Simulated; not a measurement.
# Timings for C2H9NO2Si2: HF and r²SCAN

C2H9NO2Si2 (SMILES C=N[SiH2]O[SiH2]OC) has 16 atoms, and is taken here as neutral and with spin multiplicity 1. A run at the r²SCAN-D4/def2-SVP level (151 basis functions) needed 2.1 s, on 4 threads of an Arm Neoverse V1. Every run below took under ten seconds.

Neighbour distances include: Si–O 1.62 to 1.63 Å, Si–N 1.73 Å, C–O 1.40 Å, C–N 1.25 Å. Single points, computed with an electronic-structure code. Hardware for each run: 4 threads of an Arm Neoverse V1.

| Method | Basis | Energy (hartree) | Wall time | Notes |
| --- | --- | --- | --- | --- |
| r²SCAN-D4 | def2-SVP (151 functions) | −865.29975 | 2.1 s | no search from other starts |
| HF | STO-3G (52 functions) | −852.71715 | 0.20 s |  |

No ratio is drawn from the two times, since the runs differ in settings.

The r²SCAN-D4/def2-SVP run was launched with `dft run input.yaml --threads 4 --pin off --max-ram 7830MiB --events-out events.jsonl --progress --plain --runs-dir runs`.

Times are wall-clock times, each measured once on a host shared with other jobs, which makes it rough. The program was a development build of December 2026, and later builds may differ in speed. Unless noted, its times include a search for a lower state from other starts. The results hold for the settings shown, and need not be converged.
